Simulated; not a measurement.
# How long does CCSDT(Q) take for AsN2H?

AsN2H has 4 atoms, and is taken here as neutral and with spin multiplicity 1. A run at the CCSDT(Q)/cc-pVDZ level (60 basis functions) took 3.9 min, on 1 thread of an Arm Neoverse V1. Every run below took under five minutes.

Neighbour distances: As–N 1.72 Å, As–H 1.51 Å. Single points, run with an electronic-structure code. Each run used 1 thread of an Arm Neoverse V1.

| Method | Basis | Energy (hartree) | Correlation energy (hartree) | Dipole (D) | Wall time | Notes |
| --- | --- | --- | --- | --- | --- | --- |
| PBE | cc-pVDZ (60 functions) | −2345.25798 | – | – | 24 s | unrestricted |
| B97M-V | cc-pVDZ (60 functions) | −2345.28269 | – | – | 1.7 min | unrestricted |
| r²SCAN | cc-pVDZ (60 functions) | −2345.65052 | – | 2.10 | 77 s | unrestricted; also forces |
| HF | cc-pVDZ (60 functions) | −2343.44775 | – | – | 8.0 s | unrestricted |
| B3LYP | cc-pVDZ (60 functions) | −2345.74628 | – | – | 28 s | unrestricted |
| BHLYP | cc-pVDZ (60 functions) | −2345.62189 | – | – | 10 s | unrestricted |
| ωB97M-V | cc-pVDZ (60 functions) | −2345.53724 | – | 2.17 | 44 s | unrestricted; also forces |
| B2PLYP | cc-pVDZ (60 functions) | −2345.18031 | – | – | 12 s | 16 frozen orbitals; unrestricted |
| MP2 | cc-pVDZ (60 functions) | −2343.78530 | −0.33755 | – | 4.5 s | 16 frozen orbitals; unrestricted; no search from other starts; also forces |
| RPA@PBE | cc-pVDZ (60 functions) | −2344.02975 | −0.66027 | – | 32 s | 16 frozen orbitals; unrestricted |
| MRCISD+Q(2,6) | STO-3G (29 functions) | −2317.30201 | – | – | 3.0 s |  |
| CCSDT(Q) | cc-pVDZ (60 functions) | −2343.86838 | −0.42062 | – | 3.9 min | 16 frozen orbitals; unrestricted |

No ratio to PBE/cc-pVDZ is drawn for the higher levels, because of different settings or searches for a lower state. ⟨S²⟩ of the unrestricted determinant reaches 1.74, against 0.00 for a pure spin state. The T1 diagnostic reaches 0.080, so coupled cluster is less dependable here than usual.

The CCSDT(Q)/cc-pVDZ run was launched with `dft run in.yaml --threads 1 --pin off --events-out ev --progress --plain --max-ram 2393MiB`.

Each time is the wall time of a single run on a shared host, where other jobs can slow it. The program was a development build of December 2026, and later builds may differ in speed. Unless noted, its times include a search for a lower state from other starts. The results hold for the settings shown, and need not be converged.
